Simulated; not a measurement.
# C2HFGaO at 4 levels of theory: results, times and hardware

C2HFGaO (SMILES O=C=[CH][Ga][F]) has 6 atoms, and is taken here as neutral and with spin multiplicity 2. A run at the CCSD(T)/def2-SVP level (93 basis functions) needed 27 s, on 2 threads of an Arm Neoverse V1. Every run below took under a minute.

Neighbour distances include: Ga–F 1.76 Å, Ga–C 1.95 Å, C–O 1.17 Å, C–C 1.32 Å. Single points, run with an electronic-structure code. Settings: unrestricted. Each one ran with 2 threads of an Arm Neoverse V1.

| Method | Basis | Energy (hartree) | Correlation energy (hartree) | Dipole (D) | Wall time | Notes |
| --- | --- | --- | --- | --- | --- | --- |
| PBE0 | def2-TZVPD (217 functions) | −2176.31772 | – | 0.90 | 11 s | also forces |
| MP2 | def2-TZVPP (186 functions) | −2174.96015 | −0.97788 | – | 6.0 s | 13 frozen orbitals |
| CCSD(T) | def2-SVP (93 functions) | −2174.25740 | −0.83348 | – | 27 s | 13 frozen orbitals |

No ratio to PBE0/def2-TZVPD is drawn for MP2/def2-TZVPP or CCSD(T)/def2-SVP, since the runs differ in settings.

Another geometry was used too. Neighbour distances include: Ga–F 1.80 Å, Ga–C 2.19 Å, C–O 1.17 Å, C–C 1.28 Å. Single point, computed with an electronic-structure code. Settings: def2-SVP (93 functions); unrestricted; no search from other starts. r²SCAN-D4 took 3.3 s on 2 threads of an Arm Neoverse V1. Result: energy −2176.14811 hartree.

The CCSD(T)/def2-SVP run was launched with `dft run input.yaml --threads 2 --pin off --max-ram 4350MiB --events-out events.jsonl --progress --plain --runs-dir runs`.

Each time is the wall time of a single run on a shared host, where other jobs can slow it. The program was a development build of December 2026, and later builds may differ in speed. Unless noted, its times include a search for a lower state from other starts. The results hold for the settings shown, and need not be converged.
